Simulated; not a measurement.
# Timings for CuH2S2: PBE, CCSD(T) and more

CuH2S2 has 5 atoms, and is taken here with a charge of +1 and with spin multiplicity 3, which need not be its ground state. A run at the CCSD(T)/def2-TZVPP level (176 basis functions) took 95 s, on 4 threads of an Arm Neoverse V1, building on an earlier run. Every run below took under five minutes.

Neighbour distances: Cu–S 2.12 Å, S–H 1.35 Å. Single points, computed with an electronic-structure code. Settings: unrestricted; no search from other starts; started from an earlier run. Each run used 4 threads of an Arm Neoverse V1.

| Method | Basis | Energy (hartree) | Correlation energy (hartree) | Wall time | Notes |
| --- | --- | --- | --- | --- | --- |
| PBE-D4 | def2-TZVP (131 functions) | −2437.27139 | – | 2.4 s |  |
| r²SCAN-D4 | def2-TZVP (131 functions) | −2437.78937 | – | 4.9 s |  |
| PBE0-D4 | def2-TZVP (131 functions) | −2437.32699 | – | 2.9 s |  |
| CCSD(T) | def2-TZVPP (176 functions) | −2435.77347 | −0.83396 | 95 s | 19 frozen orbitals |

No ratio to PBE-D4/def2-TZVP is drawn for r²SCAN-D4/def2-TZVP, PBE0-D4/def2-TZVP or CCSD(T)/def2-TZVPP, because of different settings or a start from an earlier run.

The CCSD(T)/def2-TZVPP run was launched with `dft run in.yaml --threads 4 --pin off --events-out ev --progress --plain --max-ram 3916MiB`.

Each time is the wall time of a single run on a host shared with other jobs, which makes it rough. The program was a development build of December 2026, and later builds may differ in speed. The results hold for the settings shown, and need not be converged.
